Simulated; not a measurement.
# C4H4BrClF2 at 3 levels of theory: results, times and hardware

C4H4BrClF2 (SMILES FC(=CBr)C(F)CCl) has 12 atoms, and is taken here as neutral and with spin multiplicity 1. A run at the CCSD(T)/def2-SVP level (154 basis functions) took 76 s, on 4 threads of an Arm Neoverse V1. Every run below took under five minutes.

Neighbour distances include: C–Br 1.87 Å, C–Cl 1.78 Å, C–F 1.34 to 1.38 Å, C–C 1.33 to 1.52 Å. Single points, computed with an electronic-structure code. Each run used 4 threads of an Arm Neoverse V1.

| Method | Basis | Energy (hartree) | Correlation energy (hartree) | Wall time | Notes |
| --- | --- | --- | --- | --- | --- |
| MP2 | def2-TZVPP (332 functions) | −3386.31983 | −1.60822 | 16 s | 20 frozen orbitals |
| CCSD(T) | def2-SVP (154 functions) | −3385.16156 | −1.34909 | 76 s | 20 frozen orbitals |

No cost ratio is given, since the runs differ in settings.

Another geometry was used too. Neighbour distances include: C–Br 1.87 Å, C–Cl 1.78 Å, C–F 1.35 to 1.38 Å, C–C 1.33 to 1.53 Å. Single point, computed with an electronic-structure code. Settings: def2-SVP (154 functions); no search from other starts. r²SCAN-D4 took 2.8 s on 4 threads of an Arm Neoverse V1. Result: energy −3387.90131 hartree.

The CCSD(T)/def2-SVP run was launched with `dft run input.yaml --threads 4 --pin off --max-ram 7830MiB --events-out events.jsonl --progress --plain --runs-dir runs`.

Times are wall-clock times, each measured once on a host shared with other jobs, which makes it rough. The times of the program are those of a development build of December 2026. Unless noted, its times include a search for a lower state from other starts. The results hold for the settings shown, and need not be converged.
